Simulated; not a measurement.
C4H6BClGe: results and run times by method

C4H6BClGe (SMILES ClC1=C[C]([GeH3])=CB1) has 13 atoms, and is taken here as neutral and with spin multiplicity 1. A run at the r²SCAN-D4/def2-SVP level (150 basis functions) took 6.6 s, on 2 threads of an Intel Xeon at 2.5 GHz (Skylake/Cascade Lake).

Neighbour distances include: Ge–C 1.94 Å, C–Cl 1.72 Å, C–C 1.34 to 1.49 Å, B–C 1.56 to 1.59 Å. Single points, run with an electronic-structure code. Each one ran with 2 threads of an Intel Xeon at 2.5 GHz (Skylake/Cascade Lake).

Method     Basis                     Energy (hartree)  HOMO–LUMO gap (eV)  Wall time  Notes
r²SCAN-D4  def2-SVP (150 functions)  −2717.32690       1.58                6.6 s      no search from other starts
HF         STO-3G (58 functions)     −2683.77474       –                   1.4 s

No ratio is drawn from the two times, since the runs differ in settings.

The r²SCAN-D4/def2-SVP run was launched with:
    dft run input.yaml --threads 2 --pin off --max-ram 5220MiB --events-out events.jsonl --progress --plain --runs-dir runs

Each time is the wall time of a single run on a host shared with other jobs, which makes it rough. The program was a development build of December 2026, and later builds may differ in speed. Unless noted, its times include a search for a lower state from other starts. Results belong to these settings; their convergence is not shown here.
